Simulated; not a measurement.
# The cost of calculations on Ga36GeN34

The system is a supercell of composition Ga36GeN34. A run at the HSE06 level (71 atoms, 1×1×1 shifted k mesh) took 34 s, on one NVIDIA H100 GPU and 4 threads of an AMD EPYC 7R13 (Zen 3), building on an earlier run.

Cell: 71 atoms, edges of 9.656, 9.656 and 10.487 Å, angles of 90°, 90° and 120°, 11.93 Å³ per atom. Single points with forces, run with an electronic-structure code. Settings: no spin polarisation. Each one ran with one NVIDIA H100 GPU and 4 threads of an AMD EPYC 7R13 (Zen 3).

| Method | Basis | k mesh | Gap (eV) | Largest force (eV/Å) | Wall time | Notes |
| --- | --- | --- | --- | --- | --- | --- |
| PBE | PAW (an earlier set), 420 eV | 2×2×2 shifted | 0.89 | 0.103 | 21 s | started from an earlier run; also populations and analysis of states |
| r²SCAN | PAW (an earlier set), 500 eV | 2×2×2 shifted | 1.10 | 0.334 | 13 s |  |
| HSE06 | PAW (an earlier set), 420 eV | 1×1×1 shifted | 1.95 | 0.398 | 34 s | started from an earlier run; also populations and analysis of states |

No ratio to PBE is drawn for r²SCAN or HSE06, since the runs differ in settings.

Each time is the wall time of a single run on a shared host, where other jobs can slow it. Other jobs may have used the GPU too. The times of the program are those of a development build of December 2026. Gaps lie between the cell's highest filled and lowest empty level on the k mesh. The 1×1×1 mesh is coarse, and a denser one would cost more. Results belong to these settings; their convergence is not shown here.
